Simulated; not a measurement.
# Timings for GaAlBSiH4Cl: HF and r²SCAN

GaAlBSiH4Cl has 9 atoms, and is taken here as neutral and with spin multiplicity 1. A run at the r²SCAN-D4/def2-SVP level (120 basis functions) took 3.3 s, on 2 threads of an Intel Xeon Platinum 8375C (Ice Lake). Every run below took under ten seconds.

Neighbour distances include: Ga–Cl 2.41 Å, Ga–Si 2.79 Å, Al–Cl 2.24 Å, Al–Si 2.81 Å. Single points, computed with an electronic-structure code. Each one ran with 2 threads of an Intel Xeon Platinum 8375C (Ice Lake).

| Method | Basis | Energy (hartree) | HOMO–LUMO gap (eV) | Wall time | Notes |
| --- | --- | --- | --- | --- | --- |
| r²SCAN-D4 | def2-SVP (120 functions) | −2943.52584 | 1.36 | 3.3 s | no search from other starts |
| HF | STO-3G (54 functions) | −2906.70006 | – | 2.5 s |  |

No cost ratio is given, since the runs differ in settings.

The r²SCAN-D4/def2-SVP run was launched with `dft run input.yaml --threads 2 --pin off --max-ram 4350MiB --events-out events.jsonl --progress --plain --runs-dir runs`.

Times are wall-clock times, each measured once on a host shared with other jobs, which makes it rough. The times of the program are those of a development build of December 2026. Unless noted, its times include a search for a lower state from other starts. The results hold for the settings shown, and need not be converged.
